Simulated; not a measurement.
# C2H9NOSi at 2 levels of theory: results, times and hardware

C2H9NOSi (SMILES OCCN[SiH3]) has 14 atoms, and is taken here as neutral and with spin multiplicity 3, which need not be its ground state. A run at the CCSD/cc-pVDZ level (119 basis functions) needed 76 s, on 4 threads of an Arm Neoverse V1.

Neighbour distances include: Si–N 1.71 Å, C–O 1.42 Å, C–N 1.44 Å, C–C 1.51 Å. Single point, run with an electronic-structure code. Settings: cc-pVDZ (119 functions); unrestricted; density fitting. CCSD (9 frozen orbitals) took 76 s on 4 threads of an Arm Neoverse V1. Result: energy −499.80489 hartree, correlation energy −0.79797 hartree.

Another geometry was used too. Neighbour distances include: Si–N 1.68 Å, C–O 1.42 Å, C–N 1.49 Å, C–C 1.45 Å. The geometry need not be a minimum. Single point with forces, run with an electronic-structure code. Settings: pcseg-2 (280 functions); unrestricted. PBE-QIDH (9 frozen orbitals) took 3.0 min on 4 threads of an Arm Neoverse V1. Result: energy −500.46757 hartree.

The CCSD/cc-pVDZ run was launched with `dft run in.yaml --threads 4 --pin off --events-out ev --progress --plain --max-ram 10444MiB`.

Times are wall-clock times, each measured once on a shared host, where other jobs can slow it. The times of the program are those of a development build of December 2026. Unless noted, its times include a search for a lower state from other starts. The results hold for the settings shown, and need not be converged.
